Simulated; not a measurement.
What PBE and CCSD(T) cost for InHOF2

InHOF2 has 5 atoms, and is taken here with a charge of +1 and with spin multiplicity 2. A run at the CCSD(T)/def2-TZVPP level (157 basis functions) took 2.3 min, on 4 threads of an Arm Neoverse V1. Every run below took under five minutes.

Neighbour distances: In–F 1.92 to 1.93 Å, In–O 1.95 Å, O–H 0.96 Å. Single points, run with an electronic-structure code. Settings: unrestricted; core potential. Each one ran with 4 threads of an Arm Neoverse V1.

Method     Basis                       Energy (hartree)  Correlation energy (hartree)  Wall time  Notes
PBE-D4     def2-TZVPP (157 functions)  −465.15565        –                             11 s
r²SCAN-D4  def2-TZVPP (157 functions)  −465.36298        –                             23 s
B3LYP-D4   def2-TZVPP (157 functions)  −465.46424        –                             17 s
PBE0-D4    def2-TZVPP (157 functions)  −465.12601        –                             12 s
ωB97M-V    def2-TZVPP (157 functions)  −465.27287        –                             20 s
B2PLYP     def2-TZVPP (157 functions)  −465.03042        –                             8.0 s      7 frozen orbitals
MP2        def2-QZVPP (283 functions)  −464.56210        −1.21031                      14 s       7 frozen orbitals
CCSD(T)    def2-TZVPP (157 functions)  −464.32430        −0.98894                      2.3 min    7 frozen orbitals

No ratio to PBE-D4/def2-TZVPP is drawn for the higher levels, because of different settings or searches for a lower state.

The CCSD(T)/def2-TZVPP run was launched with:
    dft run in.yaml --threads 4 --pin off --events-out ev --progress --plain --max-ram 10444MiB

Each time is the wall time of a single run on a host shared with other jobs, which makes it rough. The program was a development build of December 2026, and later builds may differ in speed. Unless noted, its times include a search for a lower state from other starts. Results belong to these settings; their convergence is not shown here.
